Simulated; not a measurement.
# Si2SbH7 at 2 levels of theory: results, times and hardware

Si2SbH7 has 10 atoms, and is taken here with a charge of −1 and with spin multiplicity 2. A run at the PBE0/def2-TZVPD level (205 basis functions) took 14 s, on 1 thread of an Intel Xeon 6975P-C (Granite Rapids). Every run below took under five minutes.

Neighbour distances: Si–Sb 2.58 Å, Sb–H 1.72 Å, Si–H 1.49 to 1.50 Å. Single point, computed with an electronic-structure code. Settings: def2-TZVPD (205 functions); unrestricted; no search from other starts; core potential. PBE0 took 14 s on 1 thread of an Intel Xeon 6975P-C (Granite Rapids). Result: energy −823.19734 hartree.

Another geometry was used too. Neighbour distances: Si–Sb 2.57 Å, Sb–H 1.71 Å, Si–H 1.49 Å. Single point, computed with an electronic-structure code. Settings: def2-SVPD (136 functions); unrestricted; core potential. B97M-V took 68 s on 4 threads of an Arm Neoverse V1. Result: energy −823.07557 hartree.

The PBE0/def2-TZVPD run was launched with `dft run input.yaml --threads 1 --pin off --max-ram 2610MiB --events-out events.jsonl --progress --plain --runs-dir runs`.

Times are wall-clock times, each measured once on a host shared with other jobs, which makes it rough. The times of the program are those of a development build of December 2026. Unless noted, its times include a search for a lower state from other starts. The results hold for the settings shown, and need not be converged.
